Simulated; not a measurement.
Timings for CH4AlS: PBE, CCSD(T) and more

CH4AlS has 7 atoms, and is taken here with a charge of +1 and with spin multiplicity 1. A run at the CCSD(T)/def2-TZVPP level (171 basis functions) finished in 17 s, on 2 threads of an Arm Neoverse V1.

Neighbour distances include: C–S 1.69 Å, Al–C 1.81 Å, S–H 1.36 Å, Al–H 1.56 Å. Single points, computed with an electronic-structure code. Settings: def2-TZVPP (171 functions). Each run used 2 threads of an Arm Neoverse V1.

Method     Energy (hartree)  Correlation energy (hartree)  HOMO–LUMO gap (eV)  Wall time  Notes
PBE-D4     −680.45825        –                             –                   1.6 s
r²SCAN-D4  −680.73654        –                             –                   3.2 s
B3LYP-D4   −680.86808        –                             –                   2.3 s
PBE0-D4    −680.51683        –                             4.96                2.3 s
ωB97M-V    −680.75124        –                             –                   7.0 s
CCSD(T)    −679.81432        −0.46629                      –                   17 s       11 frozen orbitals

At the same numerical settings on the same kind of machine, r²SCAN-D4 took about 2.1 times as long as PBE-D4, ωB97M-V about 4.5 times and CCSD(T) about 11 times.

The CCSD(T) run was launched with:
    dft run in.yaml --threads 2 --pin off --events-out ev --progress --plain --max-ram 4352MiB

Each time is the wall time of a single run on a host shared with other jobs, which makes it rough. The program was a development build of December 2026, and later builds may differ in speed. Unless noted, its times include a search for a lower state from other starts. Results belong to these settings; their convergence is not shown here.
